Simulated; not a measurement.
# C5H15NTi: results and run times by method

C5H15NTi has 22 atoms, and is taken here as neutral and with spin multiplicity 3, which need not be its ground state. A run at the PBE0-D4/def2-TZVP level (321 basis functions) needed 2.2 min, on 4 threads of an Arm Neoverse V1. Every run below took under five minutes.

Neighbour distances: Ti–N 1.86 Å, Ti–C 2.07 to 2.95 Å, C–N 1.44 Å, C–H 1.10 to 1.11 Å. Single points, computed with an electronic-structure code. Settings: def2-TZVP (321 functions); unrestricted; no search from other starts. Each run used 4 threads of an Arm Neoverse V1.

| Method | Energy (hartree) | Wall time | Notes |
| --- | --- | --- | --- |
| PBE-D4 | −1103.20195 | 18 s | started from an earlier run |
| r²SCAN-D4 | −1103.57511 | 65 s | started from an earlier run |
| PBE0-D4 | −1103.24172 | 2.2 min |  |

No ratio to PBE-D4 is drawn for r²SCAN-D4 or PBE0-D4, because of different settings or a start from an earlier run.

The PBE0-D4 run was launched with `dft run in.yaml --threads 4 --pin off --events-out ev --progress --plain --max-ram 4787MiB`.

Times are wall-clock times, each measured once on a shared host, where other jobs can slow it. The times of the program are those of a development build of December 2026. Results belong to these settings; their convergence is not shown here.
